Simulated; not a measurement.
The cost of calculations on SiP4Te2

The system is a crystal of composition SiP4Te2. A relaxation of cell and atoms at the r²SCAN+rVV10 level (7 atoms, 6×6×6 k mesh) needed 2.0 min, on 4 threads of an AMD EPYC 7R43 (Zen 3).

Starting cell: 7 atoms, space group I422, edges of 5.669 Å, angles of 109.8°, 109.8° and 108.8°, 20.04 Å³ per atom. Relaxation of cell and atoms, run with an electronic-structure code. Settings: plane waves to 500 eV with PAW; a 6×6×6 k mesh; no spin polarisation. r²SCAN+rVV10 took 2.0 min on 4 threads of an AMD EPYC 7R43 (Zen 3). Result: relaxed volume 21.70 Å³/atom, no gap.

Starting cell: 7 atoms, space group P1, edges of 5.710, 5.610 and 5.568 Å, angles of 108.4°, 111° and 108.9°, 19.61 Å³ per atom. Relaxation of cell and atoms, run with an electronic-structure code. Settings: plane waves to 420 eV with PAW; a 4×4×4 k mesh; no spin polarisation. PBEsol took 2.2 min on 4 threads of an AMD EPYC 7R43 (Zen 3). Result: relaxed volume 21.64 Å³/atom, no gap.

The r²SCAN+rVV10 run was launched with:
    dft run input.yaml --threads 4 --pin off --max-ram 4608MiB --backend cpu --events-out ev --progress --plain --runs-dir out

Each time is the wall time of a single run on a shared host, where other jobs can slow it. The times of the program are those of a development build of December 2026. Results belong to these settings; their convergence is not shown here.
